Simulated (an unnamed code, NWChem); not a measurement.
# What CCSD(T) cost for CH3BF

CH3BF (SMILES C[B+]F) has 6 atoms, and is taken here with a charge of +1 and with spin multiplicity 1. A run at the CCSD(T)/def2-TZVPP level (135 basis functions) finished in 3.6 s in the unnamed code, on 2 threads of an Intel Xeon 6975P-C (Granite Rapids).

Neighbour distances: B–F 1.23 Å, B–C 1.48 Å, C–H 1.10 Å. Single points, run with the unnamed code. Hardware for each run: 2 threads of an Intel Xeon 6975P-C (Granite Rapids).

| Method | Basis | Energy (hartree) | Correlation energy (hartree) | HOMO–LUMO gap (eV) | Wall time | Notes |
| --- | --- | --- | --- | --- | --- | --- |
| PBE0 | def2-TZVPD (141 functions) | −164.21863 | – | 11.08 | 0.96 s | also forces |
| CCSD(T) | def2-TZVPP (135 functions) | −164.09449 | −0.52640 | – | 3.6 s | 3 frozen orbitals |

No ratio is drawn from the two times, since the runs differ in settings.

Another geometry was used too. Neighbour distances: B–F 1.31 Å, B–C 1.55 Å, C–H 1.09 Å. Single points, run with NWChem 7.3.0.

| Method | Basis | Energy (hartree) | HOMO–LUMO gap (eV) |
| --- | --- | --- | --- |
| BP86 | pcseg-0 (33 functions) | −163.83319 | – |
| SCAN0 | pc-0 (33 functions) | −163.69480 | 7.56 |

Another geometry was used too. Neighbour distances: B–F 1.22 Å, B–C 1.47 Å, C–H 1.10 Å. Single point, run with the unnamed code. Settings: def2-SVP (57 functions); no search from other starts. r²SCAN-D4 took 0.50 s on 2 threads of an Intel Xeon 6975P-C (Granite Rapids). Result: energy −164.11925 hartree, HOMO–LUMO gap 9.03 eV.

The CCSD(T)/def2-TZVPP run was launched with `dft run input.yaml --threads 2 --pin off --max-ram 4350MiB --events-out events.jsonl --progress --plain --runs-dir runs`.

Each time is the wall time of a single run on a shared host, where other jobs can slow it. The times of the unnamed code are those of a development build of December 2026. Unless noted, its times include a search for a lower state from other starts. The results hold for the settings shown, and need not be converged.
